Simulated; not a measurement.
# C50H24F6 at 2 levels of theory: results, times and hardware

C50H24F6 (SMILES FC(F)(F)C#Cc1ccc(C#Cc2ccc(C#Cc3ccc(C#Cc4ccc(C#Cc5ccc(C#Cc6ccc(C(F)(F)F)cc6)cc5)cc4)cc3)cc2)cc1) has 80 atoms, and is taken here as neutral and with spin multiplicity 3, which need not be its ground state. A run at the PBE0-D4/def2-SVP level (904 basis functions) finished in 29 s, on one NVIDIA H100 GPU and 4 threads of an AMD EPYC 7R13 (Zen 3). Every run below took under a minute.

Neighbour distances: C–F 1.35 to 1.36 Å, C–C 1.23 to 1.51 Å, C–H 1.10 Å. Single points, run with an electronic-structure code. Settings: def2-SVP (904 functions); unrestricted; no search from other starts; density fitting. Each run used one NVIDIA H100 GPU and 4 threads of an AMD EPYC 7R13 (Zen 3).

| Method | Energy (hartree) | Wall time | Notes |
| --- | --- | --- | --- |
| PBE-D4 | −2513.82284 | 14 s | started from an earlier run |
| PBE0-D4 | −2513.90421 | 29 s |  |

No ratio is drawn from the two times, since the runs differ in settings.

The PBE0-D4 run was launched with `dft run in.yaml --threads 4 --pin off --events-out ev --progress --plain --max-ram 41984MiB --backend cuda --devices 0, --max-vram 37GiB`.

Times are wall-clock times, each measured once on a shared host, where other jobs can slow it. Other jobs may have used the GPU too. The times of the program are those of a development build of December 2026. The results hold for the settings shown, and need not be converged.
